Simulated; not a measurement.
NiH4O4 at 8 levels of theory: results, times and hardware

NiH4O4 has 9 atoms, and is taken here with a charge of −2 and with spin multiplicity 1. A run at the MP2/def2-TZVPD level (244 basis functions) finished in 8.5 s, on 4 threads of an Arm Neoverse V1, building on an earlier run. Every run below took under a minute.

Neighbour distances: Ni–O 1.92 Å, O–H 0.98 Å. Single points, computed with an electronic-structure code. Settings: def2-TZVPD (244 functions); no search from other starts; started from an earlier run. Hardware for each run: 4 threads of an Arm Neoverse V1.

Method      Energy (hartree)  Correlation energy (hartree)  HOMO–LUMO gap (eV)  Wall time  Notes
PBE-D4      −1811.24976       –                             0.58                3.0 s
B97M-V      −1811.36207       –                             1.14                12 s
r²SCAN-D4   −1811.62464       –                             1.24                6.0 s
PBE0-D4     −1811.20165       –                             3.25                5.0 s
r²SCAN0-D4  −1811.49589       –                             3.81                7.5 s
ωB97X-V     −1811.50107       –                             7.01                12 s
PBE-QIDH    −1810.95993       –                             –                   9.5 s      9 frozen orbitals
MP2         −1810.30471       −1.65933                      –                   8.5 s      9 frozen orbitals

No ratio to PBE-D4 is drawn for the higher levels, because of a start from an earlier run. The highest filled level lies above zero in at least one run, where the extra charge is then held only by the finite basis.

The MP2 run was launched with:
    dft run in.yaml --threads 4 --pin off --events-out ev --progress --plain --max-ram 8704MiB

Each time is the wall time of a single run on a host shared with other jobs, which makes it rough. The program was a development build of December 2026, and later builds may differ in speed. Results belong to these settings; their convergence is not shown here.
